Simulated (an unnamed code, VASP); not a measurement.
# The cost of calculations on Na8TiAs4

The system is a periodic cell of composition Na8TiAs4. A run at the r²SCAN level (26 atoms, 4×4×4 k mesh) finished in 88 s in the unnamed code, on 1 thread of an Intel Xeon 6975P-C (Granite Rapids).

Cell: 26 atoms, space group Fd-3m, edges of 9.700 Å, angles of 60°, 24.82 Å³ per atom. Single points with forces, stress, populations and field gradients, computed with the unnamed code. Settings: a 4×4×4 k mesh; no spin polarisation. Hardware for each run: 1 thread of an Intel Xeon 6975P-C (Granite Rapids).

| Method | Basis | Gap (eV) | Pressure (GPa) | Largest force (eV/Å) | Wall time |
| --- | --- | --- | --- | --- | --- |
| PBE | PAW, 420 eV | 1.13 | 0.8 | 0.085 | 45 s |
| r²SCAN | PAW, 500 eV | 1.59 | 0.0 | 0.030 | 88 s |

No cost ratio is given, since the runs differ in settings.

The cell is the same as above. Single point with forces, stress and field gradients, computed with VASP 6.6.1. Settings: plane waves to 520 eV with PAW (As, Na_pv, Ti_sv); a 4×4×4 k mesh; no spin polarisation. r²SCAN result: gap 1.59 eV, pressure −0.1 GPa, largest force 0.019 eV/Å.

The r²SCAN (unnamed code) run was launched with `dft run input.yaml --threads 1 --pin off --max-ram 2560MiB --backend cpu --events-out ev --progress --plain --runs-dir out`.

Each time is the wall time of a single run on a shared host, where other jobs can slow it. The times of the unnamed code are those of a development build of December 2026. Gaps are read on the k mesh, which can miss the band edges. The results hold for the settings shown, and need not be converged.
